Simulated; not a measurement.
# CH5ClInSi at 2 levels of theory: results, times and hardware

CH5ClInSi (SMILES C[SiH2]1[Cl]->[In]<-1) has 9 atoms, and is taken here as neutral and with spin multiplicity 2. A run at the r²SCAN-D4/def2-SVP level (101 basis functions) finished in 4.5 s, on 2 threads of an Arm Neoverse V2. Every run below took under ten seconds.

Neighbour distances include: In–Cl 2.56 Å, In–Si 2.90 Å, Si–Cl 2.34 Å, Si–C 1.98 Å. Single points, computed with an electronic-structure code. Settings: unrestricted. Each one ran with 2 threads of an Arm Neoverse V2.

| Method | Basis | Energy (hartree) | Wall time | Notes |
| --- | --- | --- | --- | --- |
| r²SCAN-D4 | def2-SVP (101 functions) | −980.65672 | 4.5 s | no search from other starts; core potential |
| HF | STO-3G (55 functions) | −6463.28956 | 1.4 s |  |

No ratio is drawn from the two times, since the runs differ in settings.

The r²SCAN-D4/def2-SVP run was launched with `dft run input.yaml --threads 2 --pin off --max-ram 4350MiB --events-out events.jsonl --progress --plain --runs-dir runs`.

Times are wall-clock times, each measured once on a shared host, where other jobs can slow it. The program was a development build of December 2026, and later builds may differ in speed. Unless noted, its times include a search for a lower state from other starts. Results belong to these settings; their convergence is not shown here.
